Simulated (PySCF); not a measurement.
# How long does MP2 take for C2H7NP?

C2H7NP (SMILES CN(C)[PH-]) has 11 atoms, and is taken here with a charge of −1 and with spin multiplicity 1. A run at the MP2/def2-SVP level (95 basis functions) took 18 s in PySCF, on 1 thread of an Intel Xeon at 2.7 GHz. Every run below took under five minutes.

Neighbour distances: P–N 1.78 Å, C–N 1.44 Å, P–H 1.37 Å, C–H 1.09 to 1.10 Å. Single points with forces, run with PySCF 2.14.0. Hardware for each run: 1 thread of an Intel Xeon at 2.7 GHz.

| Method | Basis | Energy (hartree) | Correlation energy (hartree) | HOMO–LUMO gap (eV) | Wall time | Notes |
| --- | --- | --- | --- | --- | --- | --- |
| PBE | 6-31G* (74 functions) | −476.11375 | – | 3.25 | 32 s |  |
| TPSS | def2-SVP (95 functions) | −476.32539 | – | 2.89 | 70 s |  |
| HF | def2-SVP (95 functions) | −474.71843 | – | 9.52 | 9.9 s |  |
| B3LYP | 6-31G* (78 functions) | −476.48587 | – | 4.73 | 34 s | Cartesian functions |
| PBE0 | def2-SVP (95 functions) | −475.98329 | – | 4.36 | 43 s |  |
| MP2 | def2-SVP (95 functions) | −475.30248 | −0.58404 | – | 18 s | 8 frozen orbitals |

With matching settings and hardware, PBE0/def2-SVP took about 0.61 times as long as TPSS/def2-SVP, and MP2/def2-SVP about 0.26 times. A ratio under one can come from fewer iterations or a quieter host. No ratio to TPSS/def2-SVP is drawn for B3LYP/6-31G*, since the runs differ in settings. The highest filled level lies above zero in at least one run, where the extra charge is then held only by the finite basis.

The MP2/def2-SVP run was launched with `OMP_NUM_THREADS=1 python calc.py`.

Times are wall-clock times, each measured once on a host shared with other jobs, which makes it rough. Results belong to these settings; their convergence is not shown here.
